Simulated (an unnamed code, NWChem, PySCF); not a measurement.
# Timings for CHBr3: PBE, CCSD(T) and more

CHBr3 (SMILES BrC(Br)Br) has 5 atoms, and is taken here as neutral and with spin multiplicity 1. A run at the CCSD(T)/def2-TZVPP level (189 basis functions) took 2.4 min in the unnamed code, on 4 threads of an Arm Neoverse V1.

Neighbour distances: C–Br 1.92 Å, C–H 1.08 Å. Single points, computed with the unnamed code. Hardware for each run: 4 threads of an Arm Neoverse V1.

| Method | Basis | Energy (hartree) | Correlation energy (hartree) | HOMO–LUMO gap (eV) | Dipole (D) | Wall time | Notes |
| --- | --- | --- | --- | --- | --- | --- | --- |
| BLYP-D4 | def2-TZVPP (189 functions) | −7761.24910 | – | 4.02 | – | 2.0 s |  |
| revPBE-D4 | def2-TZVPP (189 functions) | −7760.52066 | – | 4.12 | – | 2.2 s |  |
| B97M-V | def2-TZVPP (189 functions) | −7759.78610 | – | 4.72 | – | 12 s |  |
| r²SCAN-D4 | def2-TZVPP (189 functions) | −7761.10886 | – | 4.50 | 0.92 | 5.5 s | also forces |
| HF | def2-TZVP (181 functions) | −7755.68628 | – | – | – | 2.7 s |  |
| CAM-B3LYP-D4 | def2-TZVPP (189 functions) | −7761.53170 | – | 8.78 | – | 4.4 s |  |
| HSE06-D4 | def2-TZVPP (189 functions) | −7760.25359 | – | 5.54 | – | 4.1 s |  |
| PBE0-D4 | def2-TZVPP (189 functions) | −7760.24233 | – | 6.32 | – | 3.6 s |  |
| B2PLYP | def2-TZVPP (189 functions) | −7759.99116 | – | – | – | 6.0 s | 28 frozen orbitals |
| MP2 | def2-QZVPP (354 functions) | −7757.80449 | −1.96764 | – | – | 21 s | 28 frozen orbitals |
| RPA@PBE | def2-TZVPP (189 functions) | −7757.11698 | −1.48853 | – | – | 4.5 s | 28 frozen orbitals |
| CCSD(T) | def2-TZVPP (189 functions) | −7756.74152 | −1.05459 | – | – | 2.4 min | 28 frozen orbitals |

On like hardware and at like settings, B2PLYP/def2-TZVPP took about 3.0 times as long as BLYP-D4/def2-TZVPP, RPA@PBE/def2-TZVPP about 2.2 times and CCSD(T)/def2-TZVPP about 72 times. No ratio to BLYP-D4/def2-TZVPP is drawn for r²SCAN-D4/def2-TZVPP or MP2/def2-QZVPP, since the runs differ in settings.

Neighbour distances at the start: C–Br 1.94 Å, C–H 1.09 Å. Geometry optimisations, computed with the unnamed code. Settings: def2-TZVPP (189 functions).

| Method | Energy (hartree) | Correlation energy (hartree) | Dipole (D) | Wall time | Hardware | Notes |
| --- | --- | --- | --- | --- | --- | --- |
| PBE | −7759.97068 | – | 0.86 | 5.7 s | 4 threads, Intel Xeon 6975P-C (Granite Rapids) |  |
| r²SCAN | −7761.10766 | – | 0.92 | 13 s | 4 threads, Intel Xeon 6975P-C (Granite Rapids) |  |
| PBE0 | −7760.23645 | – | 0.90 | 12 s | 4 threads, Intel Xeon 6975P-C (Granite Rapids) |  |
| MP2 | −7756.69024 | −1.00333 | – | 49 s | 4 threads, Intel Xeon Platinum 8259CL (Cascade Lake) | 28 frozen orbitals |

No ratio to PBE is drawn for r²SCAN, PBE0 or MP2, because of different hardware or possibly different numbers of steps.

Neighbour distances: C–Br 1.92 Å, C–H 1.08 Å. Single points with forces, run with NWChem 7.3.0. Settings: def2-SVP (115 functions). Hardware for each run: 1 thread of an AMD EPYC 9R45 (Zen 5).

| Method | Energy (hartree) | Correlation energy (hartree) | HOMO–LUMO gap (eV) | Dipole (D) | Notes |
| --- | --- | --- | --- | --- | --- |
| PBE | −7758.98607 | – | – | – |  |
| HF | −7754.68973 | – | 13.26 | 1.04 |  |
| PBE0 | −7759.25299 | – | 6.43 | 0.92 |  |
| MP2 | −7755.52673 | −0.83700 | – | – | 28 frozen orbitals |

On like hardware and at like settings, PBE0 took about as long as PBE. No ratio to PBE is drawn for MP2, since the runs differ in settings.

Another geometry was used too. Neighbour distances: C–Br 1.94 Å, C–H 1.08 Å. Single points, computed with PySCF 2.14.0. Settings: aug-cc-pVTZ (246 functions); density fitting. Each run used 2 threads of an Intel Xeon at 2.5 GHz (Skylake/Cascade Lake).

| Method | Energy (hartree) | HOMO–LUMO gap (eV) | Dipole (D) |
| --- | --- | --- | --- |
| PBE | −7760.10895 | 3.89 | 0.83 |
| r²SCAN | −7761.24519 | 4.30 | 0.88 |
| HF | −7755.82647 | 11.98 | 1.00 |
| B3LYP | −7761.39586 | 5.57 | 0.86 |

The CCSD(T)/def2-TZVPP run was launched with `dft run in.yaml --threads 4 --pin off --events-out ev --progress --plain --max-ram 10444MiB`.

Each time is the wall time of a single run on a shared host, where other jobs can slow it. The times of the unnamed code are those of a development build of December 2026. Unless noted, its times include a search for a lower state from other starts. Results belong to these settings; their convergence is not shown here.
